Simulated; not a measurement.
# The cost of calculations on C2H7BrSi

C2H7BrSi (SMILES CC[SiH2]Br) has 11 atoms, and is taken here as neutral and with spin multiplicity 1. A run at the CCSD(T)/def2-TZVPP level (250 basis functions) finished in 94 s, on 4 threads of an Intel Xeon Platinum 8581C (Emerald Rapids). Every run below took under five minutes.

Neighbour distances include: Si–Br 2.23 Å, Si–C 1.87 Å, C–C 1.53 Å, Si–H 1.48 Å. Single points, run with an electronic-structure code. Each one ran with 4 threads of an Intel Xeon Platinum 8581C (Emerald Rapids).

| Method | Basis | Energy (hartree) | Correlation energy (hartree) | HOMO–LUMO gap (eV) | Dipole (D) | Wall time | Notes |
| --- | --- | --- | --- | --- | --- | --- | --- |
| LDA | def2-TZVPP (250 functions) | −2938.66360 | – | 5.90 | – | 1.1 s |  |
| BLYP-D4 | def2-TZVPP (250 functions) | −2944.14768 | – | 6.03 | – | 1.6 s |  |
| B97M-V | def2-TZVPP (250 functions) | −2943.63215 | – | 6.74 | – | 6.0 s |  |
| r²SCAN-D4 | def2-TZVPP (250 functions) | −2944.07485 | – | 6.75 | 2.12 | 3.4 s | also forces |
| HSE06-D4 | def2-TZVPP (250 functions) | −2943.64449 | – | 7.42 | – | 2.8 s |  |
| PBE0-D4 | def2-TZVPP (250 functions) | −2943.65256 | – | 8.19 | – | 2.4 s |  |
| ωB97X-V | def2-TZVPP (250 functions) | −2943.86443 | – | 12.58 | – | 5.5 s |  |
| PBE-QIDH | def2-TZVPP (250 functions) | −2943.24394 | – | – | – | 4.4 s | 16 frozen orbitals |
| MP2 | def2-QZVPP (483 functions) | −2942.42785 | −1.10585 | – | – | 19 s | 16 frozen orbitals |
| RPA@PBE | def2-TZVPP (250 functions) | −2942.46850 | −1.25844 | – | – | 3.8 s | 16 frozen orbitals |
| CCSD(T) | def2-TZVPP (250 functions) | −2942.09079 | −0.83105 | – | – | 94 s | 16 frozen orbitals |

With matching settings and hardware, PBE-QIDH/def2-TZVPP took about 3.8 times as long as LDA/def2-TZVPP, RPA@PBE/def2-TZVPP about 3.3 times and CCSD(T)/def2-TZVPP about 81 times. No ratio to LDA/def2-TZVPP is drawn for r²SCAN-D4/def2-TZVPP or MP2/def2-QZVPP, since the runs differ in settings.

The CCSD(T)/def2-TZVPP run was launched with `dft run in.yaml --threads 4 --pin off --events-out ev --progress --plain --max-ram 10444MiB`.

Times are wall-clock times, each measured once on a shared host, where other jobs can slow it. The times of the program are those of a development build of December 2026. Unless noted, its times include a search for a lower state from other starts. Results belong to these settings; their convergence is not shown here.
